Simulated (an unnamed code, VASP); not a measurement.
# What r²SCAN cost for Cu3Ga2

The system is a crystal of composition Cu3Ga2. A relaxation of cell and atoms at the r²SCAN level (5 atoms, 12×12×12 k mesh) took 2.5 min in the unnamed code, on 1 thread of an Intel Xeon 6975P-C (Granite Rapids).

Starting cell: 5 atoms, space group R-3m, edges of 4.894 Å, angles of 50.6°, 12.91 Å³ per atom. Relaxation of cell and atoms, run with the unnamed code. Settings: plane waves to 500 eV with PAW; a 12×12×12 k mesh; no spin polarisation. r²SCAN took 2.5 min on 1 thread of an Intel Xeon 6975P-C (Granite Rapids). Result: relaxed volume 12.92 Å³/atom, no gap.

Starting cell: 5 atoms, space group R-3m, edges of 4.889 Å, angles of 50.6°, 12.84 Å³ per atom. Relaxation of cell and atoms, run with VASP 6.6.1. Settings: plane waves to 600 eV with PAW (Cu, Ga_d); a 12×12×12 k mesh; no spin polarisation; PBEsol. Result: relaxed volume 12.88 Å³/atom, no gap.

The r²SCAN run was launched with `dft run input.yaml --threads 1 --pin off --max-ram 2560MiB --backend cpu --events-out ev --progress --plain --runs-dir out`.

Times are wall-clock times, each measured once on a host shared with other jobs, which makes it rough. The unnamed code was a development build of December 2026, and later builds may differ in speed. The results hold for the settings shown, and need not be converged.
